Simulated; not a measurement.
The cost of calculations on C2H3BSn

C2H3BSn has 7 atoms, and is taken here as neutral and with spin multiplicity 1. A run at the r²SCAN-D4/def2-SVP level (83 basis functions) finished in 1.2 s, on 2 threads of an Arm Neoverse V2.

Neighbour distances include: Sn–C 1.99 Å, C–C 1.53 Å, B–C 1.51 to 1.53 Å, C–H 1.09 Å. Single points, run with an electronic-structure code. Hardware for each run: 2 threads of an Arm Neoverse V2.

Method     Basis                    Energy (hartree)  Wall time  Notes
r²SCAN-D4  def2-SVP (83 functions)  −317.00059        1.2 s      no search from other starts; core potential
HF         STO-3G (45 functions)    −6064.06841       0.38 s

No cost ratio is given, since the runs differ in settings.

The r²SCAN-D4/def2-SVP run was launched with:
    dft run input.yaml --threads 2 --pin off --max-ram 4350MiB --events-out events.jsonl --progress --plain --runs-dir runs

Each time is the wall time of a single run on a shared host, where other jobs can slow it. The program was a development build of December 2026, and later builds may differ in speed. Unless noted, its times include a search for a lower state from other starts. Results belong to these settings; their convergence is not shown here.
